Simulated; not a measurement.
# C5H5ClS: results and run times by method

C5H5ClS (SMILES Cc1csc(Cl)c1) has 12 atoms, and is taken here as neutral and with spin multiplicity 1. A run at the CCSD(T)/def2-SVP level (131 basis functions) needed 1.8 min, on 2 threads of an AMD EPYC (Zen 3). Every run below took under five minutes.

Neighbour distances: C–Cl 1.71 Å, C–S 1.72 to 1.73 Å, C–C 1.37 to 1.50 Å, C–H 1.09 to 1.10 Å. Single points, computed with an electronic-structure code. Each run used 2 threads of an AMD EPYC (Zen 3).
- MP2 (def2-TZVPP, 309 functions; 15 frozen orbitals): 61 s; energy −1050.52432 hartree, correlation energy −1.17183 hartree
- CCSD(T) (def2-SVP, 131 functions; 15 frozen orbitals): 1.8 min; energy −1049.86358 hartree, correlation energy −1.02373 hartree

No cost ratio is given, since the runs differ in settings.

Another geometry was used too. Neighbour distances: C–Cl 1.71 Å, C–S 1.72 to 1.73 Å, C–C 1.36 to 1.49 Å, C–H 1.07 to 1.09 Å. Single point, run with an electronic-structure code. Settings: def2-SVP (131 functions); no search from other starts. r²SCAN-D4 took 10 s on 2 threads of an AMD EPYC (Zen 3). Result: energy −1051.34226 hartree, HOMO–LUMO gap 4.57 eV.

The CCSD(T)/def2-SVP run was launched with `dft run input.yaml --threads 2 --pin off --max-ram 5220MiB --events-out events.jsonl --progress --plain --runs-dir runs`.

Each time is the wall time of a single run on a host shared with other jobs, which makes it rough. The times of the program are those of a development build of December 2026. Unless noted, its times include a search for a lower state from other starts. Results belong to these settings; their convergence is not shown here.
